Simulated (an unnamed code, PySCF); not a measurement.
# C4H11Si at 3 levels of theory: results, times and hardware

C4H11Si (SMILES C[C+](C)C[SiH3]) has 16 atoms, and is taken here with a charge of +1 and with spin multiplicity 1.

Neighbour distances: Si–C 2.09 Å, C–C 1.39 to 1.47 Å, Si–H 1.46 Å, C–H 1.08 to 1.09 Å. Single points, computed with the unnamed code. Each one ran with 2 threads of an Arm Neoverse V1.

| Method | Basis | Energy (hartree) | Wall time | Notes |
| --- | --- | --- | --- | --- |
| r²SCAN-D4 | def2-SVP (129 functions) | −447.91510 | 2.7 s | no search from other starts |
| HF | STO-3G (40 functions) | −441.43376 | 0.22 s |  |

No ratio is drawn from the two times, since the runs differ in settings.

Another geometry was used too. Neighbour distances: Si–C 2.07 Å, C–C 1.39 to 1.47 Å, Si–H 1.46 Å, C–H 1.08 to 1.09 Å. NMR calculation, run with PySCF 2.14.0 (with in-house routines). Settings: pcSseg-1 (147 functions); density fitting; PBE0. Result: mean C shielding 75.4 ppm, mean H shielding 27.67 ppm, HOMO–LUMO gap 6.81 eV.

The r²SCAN-D4/def2-SVP run was launched with `dft run input.yaml --threads 2 --pin off --max-ram 4350MiB --events-out events.jsonl --progress --plain --runs-dir runs`.

Times are wall-clock times, each measured once on a host shared with other jobs, which makes it rough. The unnamed code was a development build of December 2026, and later builds may differ in speed. Unless noted, its times include a search for a lower state from other starts. Results belong to these settings; their convergence is not shown here.
